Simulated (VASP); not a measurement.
MoOs at 3 levels of theory: results, times and hardware

The system is a crystal of composition MoOs. A run at the r²SCAN level (2 atoms, 21×21×10 k mesh) needed 7.8 min in VASP, with 1 MPI rank on an AMD EPYC 9R45 (Zen 5).

Cell: 2 atoms, space group P-6m2, edges of 2.782, 2.782 and 4.507 Å, angles of 90°, 90° and 120°, 15.10 Å³ per atom. Single points with forces and stress, computed with VASP 6.6.1. Settings: no spin polarisation.

Method  Basis                    k mesh    Gap (eV)  Pressure (GPa)  Wall time  Hardware                                          Notes
LDA     PAW (Mo_sv, Os), 520 eV  21×21×12  none      −15.6           2.7 min    1 MPI rank, AMD EPYC 9R14 (Zen 4)                 also fields on a grid
PBE     PAW (Mo_sv, Os), 600 eV  8×8×4     none      −2.4            19 s       1 MPI rank, Intel Xeon Platinum 8375C (Ice Lake)
r²SCAN  PAW (Mo_sv, Os), 520 eV  21×21×10  none      −6.2            7.8 min    1 MPI rank, AMD EPYC 9R45 (Zen 5)

No ratio to PBE is drawn for r²SCAN, since the runs differ in hardware and settings. The time of r²SCAN includes a first step with PBE, which took 75 s.

Each step of the r²SCAN run was launched with:
    mpirun -np 1 vasp_std > vasp.out

Times are wall-clock times, each measured once on a host shared with other jobs, which makes it rough. Results belong to these settings; their convergence is not shown here.
